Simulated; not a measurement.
How long does PBE0 take for C4H12O2S2Zr?

C4H12O2S2Zr has 21 atoms, and is taken here with a charge of −1 and with spin multiplicity 2. A run at the PBE0-D4/def2-TZVP level (372 basis functions) took 27 s, on 4 threads of an AMD EPYC 9R45 (Zen 5). Every run below took under a minute.

Neighbour distances include: Zr–S 2.45 to 2.47 Å, Zr–O 1.92 to 1.93 Å, C–S 1.85 Å, C–O 1.40 Å. Single points, run with an electronic-structure code. Settings: def2-TZVP (372 functions); unrestricted; no search from other starts; core potential. Each one ran with 4 threads of an AMD EPYC 9R45 (Zen 5).

Method     Energy (hartree)  Wall time  Notes
PBE-D4     −1153.19074       7.5 s      started from an earlier run
revPBE-D4  −1153.73048       8.5 s      started from an earlier run
PBE0-D4    −1153.24697       27 s

No ratio to PBE-D4 is drawn for PBE0-D4, since the runs differ in settings. The highest filled level lies above zero in at least one run, where the extra charge is then held only by the finite basis.

The PBE0-D4 run was launched with:
    dft run in.yaml --threads 4 --pin off --events-out ev --progress --plain --max-ram 6963MiB

Each time is the wall time of a single run on a shared host, where other jobs can slow it. The program was a development build of December 2026, and later builds may differ in speed. The results hold for the settings shown, and need not be converged.
